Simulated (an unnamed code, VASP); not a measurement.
# C62 at 4 levels of theory: results, times and hardware

The system is a supercell of composition C62 with a charge of +1 per cell.

Cell: 62 atoms, edges of 7.108 Å, angles of 90°, 5.79 Å³ per atom. Single points with forces and populations, computed with the unnamed code. Settings: spin-polarised. Each one ran with one NVIDIA H100 GPU and 2 threads of an AMD EPYC 7R13 (Zen 3).
- LDA (plane waves to 420 eV with PAW; 1×1×1 shifted mesh; symmetry off; also analysis of states): 2.5 s; gap 0.12 eV, largest force 0.192 eV/Å, net moment 1.00 μB
- PBEsol (plane waves to 420 eV with PAW; 2×2×2 shifted mesh): 2.7 s; no gap, largest force 0.255 eV/Å, net moment 1.00 μB
- r²SCAN (plane waves to 500 eV with PAW; 1×1×1 shifted mesh; symmetry off; also analysis of states): 5.7 s; gap 0.50 eV, largest force 0.119 eV/Å, net moment 1.00 μB

No ratio to LDA is drawn for r²SCAN, since the runs differ in settings.

The cell is the same as above. Single points with forces, stress and populations, computed with VASP 6.6.1. Settings: plane waves to 520 eV with PAW (C); a 1×1×1 k mesh; spin-polarised.
- PBEsol (also fields on a grid): largest force 0.371 eV/Å, net moment 0.99 μB
- HSE06 (PRECFOCK = Fast): largest force 0.335 eV/Å, net moment 1.00 μB

HSE06 includes a first step with PBE.

Each step of the HSE06 run was launched with `mpirun -np 4 vasp_gam > vasp.out`.

Each time is the wall time of a single run on a host shared with other jobs, which makes it rough. Other jobs may have used the GPU too. The unnamed code was a development build of December 2026, and later builds may differ in speed. With spin, its times can include a search for a lower state. Gaps lie between the cell's highest filled and lowest empty level on the k mesh. The 1×1×1 mesh is coarse, and a denser one would cost more. Some runs may not have reached the lowest state. The results hold for the settings shown, and need not be converged.
